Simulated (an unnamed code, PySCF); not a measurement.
How long does CCSD(T) take for C4H4ClN?

C4H4ClN (SMILES CC=C(Cl)C#N) has 10 atoms, and is taken here as neutral and with spin multiplicity 1. A run at the CCSD(T)/def2-SVP level (108 basis functions) needed 9.9 s in the unnamed code, on 2 threads of an Intel Xeon.

Neighbour distances: C–Cl 1.73 Å, C–N 1.16 Å, C–C 1.34 to 1.48 Å, C–H 1.10 Å. Single points, run with the unnamed code. Hardware for each run: 2 threads of an Intel Xeon.

Method   Basis                       Energy (hartree)  Correlation energy (hartree)  Wall time  Notes
MP2      def2-TZVPP (253 functions)  −668.81984        −1.01528                      7.2 s      10 frozen orbitals
CCSD(T)  def2-SVP (108 functions)    −668.30255        −0.89281                      9.9 s      10 frozen orbitals

No cost ratio is given, since the runs differ in settings.

Another geometry was used too. Neighbour distances: C–Cl 1.72 Å, C–N 1.17 Å, C–C 1.33 to 1.52 Å, C–H 1.09 to 1.13 Å. TDDFT calculation with polarisability and fields on a grid, run with PySCF 2.14.0 (with in-house routines). Settings: def2-SVPD (159 functions); density fitting; B3LYP (5 singlets and 2 triplets). Result: lowest singlet excitation 5.41 eV, HOMO–LUMO gap 5.66 eV.

Another geometry was used too. Neighbour distances: C–Cl 1.74 Å, C–N 1.15 Å, C–C 1.34 to 1.48 Å, C–H 1.08 to 1.09 Å. Single point, run with the unnamed code. Settings: def2-SVP (108 functions); no search from other starts. r²SCAN-D4 took 2.1 s on 2 threads of an Intel Xeon. Result: energy −669.28858 hartree.

The CCSD(T)/def2-SVP run was launched with:
    dft run input.yaml --threads 2 --pin off --max-ram 4350MiB --events-out events.jsonl --progress --plain --runs-dir runs

Times are wall-clock times, each measured once on a shared host, where other jobs can slow it. The times of the unnamed code are those of a development build of December 2026. Unless noted, its times include a search for a lower state from other starts. The results hold for the settings shown, and need not be converged.
